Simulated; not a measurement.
# How long does CCSD(T) take for C2H8BNO2?

C2H8BNO2 (SMILES COB(N)OC) has 14 atoms, and is taken here as neutral and with spin multiplicity 1. A run at the CCSD(T)/def2-TZVPP level (298 basis functions) needed 4.2 min, on 8 threads of an Arm Neoverse V1. Every run below took under five minutes.

Neighbour distances include: C–O 1.40 to 1.41 Å, B–O 1.37 Å, B–N 1.41 Å, N–H 1.00 Å. Single points, computed with an electronic-structure code. Each one ran with 8 threads of an Arm Neoverse V1.

| Method | Basis | Energy (hartree) | Correlation energy (hartree) | HOMO–LUMO gap (eV) | Dipole (D) | Wall time | Notes |
| --- | --- | --- | --- | --- | --- | --- | --- |
| BLYP-D4 | def2-TZVPP (298 functions) | −311.25043 | – | 5.84 | – | 1.6 s |  |
| revPBE-D4 | def2-TZVPP (298 functions) | −311.25559 | – | 5.99 | – | 1.4 s |  |
| B97M-V | def2-TZVPP (298 functions) | −311.29046 | – | 6.56 | – | 6.5 s |  |
| r²SCAN-D4 | def2-TZVPP (298 functions) | −311.16384 | – | 7.01 | 1.63 | 3.5 s | also forces |
| CAM-B3LYP-D4 | def2-TZVPP (298 functions) | −311.21322 | – | 10.41 | – | 2.4 s |  |
| HSE06-D4 | def2-TZVPP (298 functions) | −310.96477 | – | 7.48 | – | 2.2 s |  |
| PBE0-D4 | def2-TZVPP (298 functions) | −310.98159 | – | 8.25 | – | 2.0 s |  |
| B2PLYP | def2-TZVPP (298 functions) | −311.09389 | – | – | – | 4.1 s | 6 frozen orbitals |
| MP2 | def2-QZVPP | −310.74389 | −1.21004 | – | – | 20 s | 6 frozen orbitals |
| RPA@PBE | def2-TZVPP (298 functions) | −311.26206 | −1.80769 | – | – | 4.3 s | 6 frozen orbitals |
| CCSD(T) | def2-TZVPP (298 functions) | −310.72967 | −1.21101 | – | – | 4.2 min | 6 frozen orbitals |

On like hardware and at like settings, B2PLYP/def2-TZVPP took about 2.6 times as long as BLYP-D4/def2-TZVPP, RPA@PBE/def2-TZVPP about 2.7 times and CCSD(T)/def2-TZVPP about 160 times. No ratio to BLYP-D4/def2-TZVPP is drawn for r²SCAN-D4/def2-TZVPP or MP2/def2-QZVPP, since the runs differ in settings.

Another geometry was used too. Neighbour distances include: C–O 1.39 to 1.40 Å, B–O 1.37 Å, B–N 1.41 Å, N–H 1.01 Å. Single points, run with an electronic-structure code.

| Method | Basis | Energy (hartree) | Dipole (D) | Wall time | Hardware | Notes |
| --- | --- | --- | --- | --- | --- | --- |
| PBE-D4 | def2-TZVPP (298 functions) | −310.95790 | 1.60 | 1.3 s | 8 threads, Intel Xeon Platinum 8488C (Sapphire Rapids) | also forces |
| CCSD(T) | def2-QZVPP | −310.81933 | – | 3.9 min | 1 × NVIDIA H100 + 2 threads, AMD EPYC 7R13 (Zen 3) |  |

No ratio is drawn from the two times, since the runs differ in hardware and settings.

The CCSD(T)/def2-TZVPP run was launched with `dft run in.yaml --threads 8 --pin off --events-out ev --progress --plain --max-ram 18278MiB`.

Each time is the wall time of a single run on a shared host, where other jobs can slow it. Other jobs may have used the GPU too. The program was a development build of December 2026, and later builds may differ in speed. Unless noted, its times include a search for a lower state from other starts. Results belong to these settings; their convergence is not shown here.
